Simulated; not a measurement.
# C3H4BClS at 8 levels of theory: results, times and hardware

C3H4BClS (SMILES CBC(Cl)=C=S) has 10 atoms, and is taken here as neutral and with spin multiplicity 1. A run at the CCSD(T)/def2-TZVPP level (264 basis functions) finished in 5.3 min, on 4 threads of an Arm Neoverse N1. Every run below took under ten minutes.

Neighbour distances include: C–Cl 1.74 Å, C–S 1.54 Å, C–C 1.32 Å, B–C 1.52 to 1.55 Å. Single points, computed with an electronic-structure code. Each one ran with 4 threads of an Arm Neoverse N1.

| Method | Basis | Energy (hartree) | Correlation energy (hartree) | HOMO–LUMO gap (eV) | Dipole (D) | Wall time | Notes |
| --- | --- | --- | --- | --- | --- | --- | --- |
| PBE-D4 | def2-TZVPP (264 functions) | −999.46710 | – | 2.18 | 0.80 | 4.8 s | also forces |
| r²SCAN-D4 | def2-TZVPP (264 functions) | −999.86775 | – | 2.47 | 0.83 | 9.5 s | also forces |
| B3LYP-D4 | def2-TZVPP (264 functions) | −1000.06411 | – | 3.70 | 0.86 | 9.5 s | also forces |
| PBE0-D4 | def2-TZVPP (264 functions) | −999.54475 | – | 4.09 | – | 6.5 s |  |
| ωB97X-V | def2-TZVPP (264 functions) | −999.83131 | – | 8.39 | – | 15 s |  |
| B2PLYP | def2-TZVPP (264 functions) | −999.62128 | – | – | – | 12 s | 14 frozen orbitals |
| MP2 | def2-QZVPP (488 functions) | −998.71398 | −1.00735 | – | – | 43 s | 14 frozen orbitals |
| CCSD(T) | def2-TZVPP (264 functions) | −998.71329 | −1.03627 | – | – | 5.3 min | 14 frozen orbitals |

With matching settings and hardware, r²SCAN-D4/def2-TZVPP took about 2.0 times as long as PBE-D4/def2-TZVPP, and B3LYP-D4/def2-TZVPP about 2.0 times. No ratio to PBE-D4/def2-TZVPP is drawn for the other higher levels, since the runs differ in settings.

The CCSD(T)/def2-TZVPP run was launched with `dft run in.yaml --threads 4 --pin off --events-out ev --progress --plain --max-ram 10444MiB`.

Times are wall-clock times, each measured once on a shared host, where other jobs can slow it. The program was a development build of December 2026, and later builds may differ in speed. Unless noted, its times include a search for a lower state from other starts. Results belong to these settings; their convergence is not shown here.
